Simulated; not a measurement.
# What PBE and PBE0 cost for C4H6Br2N2Pd

C4H6Br2N2Pd has 15 atoms, and is taken here with a charge of +1 and with spin multiplicity 2. A run at the PBE0-D4/def2-TZVP level (358 basis functions) took 4.1 min, on 4 threads of an AMD EPYC 9R45 (Zen 5). Every run below took under five minutes.

Neighbour distances: Pd–Br 2.45 Å, Pd–C 1.93 Å, C–N 1.16 to 1.41 Å, C–H 1.10 Å. Single points, run with an electronic-structure code. Settings: def2-TZVP (358 functions); unrestricted; no search from other starts; core potential. Each one ran with 4 threads of an AMD EPYC 9R45 (Zen 5).
- PBE-D4 (started from an earlier run): 19 s; energy −5540.58294 hartree
- r²SCAN-D4 (started from an earlier run): 40 s; energy −5541.50912 hartree
- PBE0-D4: 4.1 min; energy −5540.71251 hartree

No ratio to PBE-D4 is drawn for r²SCAN-D4 or PBE0-D4, because of different settings or a start from an earlier run.

The PBE0-D4 run was launched with `dft run in.yaml --threads 4 --pin off --events-out ev --progress --plain --max-ram 8704MiB`.

Each time is the wall time of a single run on a shared host, where other jobs can slow it. The program was a development build of December 2026, and later builds may differ in speed. Results belong to these settings; their convergence is not shown here.
